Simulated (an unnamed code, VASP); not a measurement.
# How long does r²SCAN take for Hf2Se3S3?

The system is a crystal of composition Hf2Se3S3. A run at the r²SCAN level (8 atoms, 6×8×4 k mesh) took 91 s in the unnamed code, on 2 threads of an Arm Neoverse V2.

Cell: 8 atoms, space group Pm, edges of 5.311, 3.671 and 9.299 Å, angles of 90°, 97.9° and 90°, 22.45 Å³ per atom. Single points with forces, stress and bands on a path, run with the unnamed code. Settings: a 6×8×4 k mesh; no spin polarisation. Each run used 2 threads of an Arm Neoverse V2.
- PBE (plane waves to 420 eV with PAW): 48 s; gap 0.55 eV, pressure 2.3 GPa, largest force 0.305 eV/Å
- r²SCAN (plane waves to 500 eV with PAW): 91 s; gap 0.84 eV, pressure 1.0 GPa, largest force 0.061 eV/Å

No cost ratio is given, since the runs differ in settings.

Starting cell: 8 atoms, space group Pm, edges of 5.242, 3.643 and 9.419 Å, angles of 90°, 97.5° and 90°, 22.30 Å³ per atom. Relaxation of cell and atoms, run with VASP 6.6.1. Settings: plane waves to 550 eV with PAW (Hf_pv, S, Se); a 4×6×4 k mesh; no spin polarisation; r²SCAN+rVV10. Result: relaxed volume 22.40 Å³/atom, gap 0.84 eV.

r²SCAN+rVV10 includes a first relaxation with PBE.

The r²SCAN run was launched with `dft run input.yaml --threads 2 --pin off --max-ram 3686MiB --backend cpu --events-out ev --progress --plain --runs-dir out`.

Each time is the wall time of a single run on a host shared with other jobs, which makes it rough. The unnamed code was a development build of December 2026, and later builds may differ in speed. Gaps are read on the k mesh, which can miss the band edges. Results belong to these settings; their convergence is not shown here.
